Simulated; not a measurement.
# Pt2Sn3 at 2 levels of theory: results, times and hardware

The system is a crystal of composition Pt2Sn3. A relaxation of cell and atoms at the r²SCAN level (10 atoms, 12×12×4 k mesh) took 6.8 min, on 4 threads of an Intel Xeon at 2.5 GHz (Skylake/Cascade Lake). Every run below took under ten minutes.

Starting cell: 10 atoms, space group P6_3/mmc, edges of 4.422, 4.422 and 13.196 Å, angles of 90°, 90° and 120°, 22.35 Å³ per atom. Relaxations of cell and atoms, run with an electronic-structure code. Settings: a 12×12×4 k mesh; no spin polarisation.

| Method | Basis | Relaxed volume (Å³/atom) | Gap (eV) | Wall time | Hardware |
| --- | --- | --- | --- | --- | --- |
| PBE | PAW, 420 eV | 22.34 | none | 4.0 min | 1 thread, Arm Neoverse V2 |
| r²SCAN | PAW, 500 eV | 21.59 | none | 6.8 min | 4 threads, Intel Xeon at 2.5 GHz (Skylake/Cascade Lake) |

No cost ratio is given, since the runs differ in hardware and settings.

The r²SCAN run was launched with `dft run input.yaml --threads 4 --pin off --max-ram 8192MiB --backend cpu --events-out ev --progress --plain --runs-dir out`.

Times are wall-clock times, each measured once on a shared host, where other jobs can slow it. The times of the program are those of a development build of December 2026. Results belong to these settings; their convergence is not shown here.
